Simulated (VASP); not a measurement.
How long does r²SCAN take for LiSrH3?

The system is a crystal of composition LiSrH3. A relaxation of cell and atoms at the r²SCAN level (5 atoms, 4×4×4 k mesh) needed 3.0 min in VASP, with 1 MPI rank on an AMD EPYC 7R13 (Zen 3).

Starting cell: 5 atoms, space group Pm-3m, edges of 4.631 Å, angles of 90°, 19.86 Å³ per atom. Relaxations of cell and atoms, run with VASP 6.6.1. Settings: plane waves to 600 eV with PAW (H, Li_sv, Sr_sv); a 4×4×4 k mesh; no spin polarisation.

Method         Relaxed volume (Å³/atom)  Gap (eV)  Wall time  Hardware
PBE            20.05                     1.84      43 s       1 MPI rank, AMD EPYC 9R45 (Zen 5)
revPBE-D3(BJ)  19.44                     1.91      46 s       1 MPI rank, AMD EPYC 7R13 (Zen 3)
r²SCAN         20.12                     2.37      3.0 min    1 MPI rank, AMD EPYC 7R13 (Zen 3)

No ratio to PBE is drawn for r²SCAN, since the runs differ in hardware and settings. The cell relaxes to 20.12 Å³ per atom with r²SCAN, against 20.05 with PBE. The time of r²SCAN includes a first step with PBE, which took 16 s.

Each step of the r²SCAN run was launched with:
    mpirun -np 1 vasp_std > vasp.out

Each time is the wall time of a single run on a shared host, where other jobs can slow it. Gaps are read on the k mesh, which can miss the band edges. The results hold for the settings shown, and need not be converged.
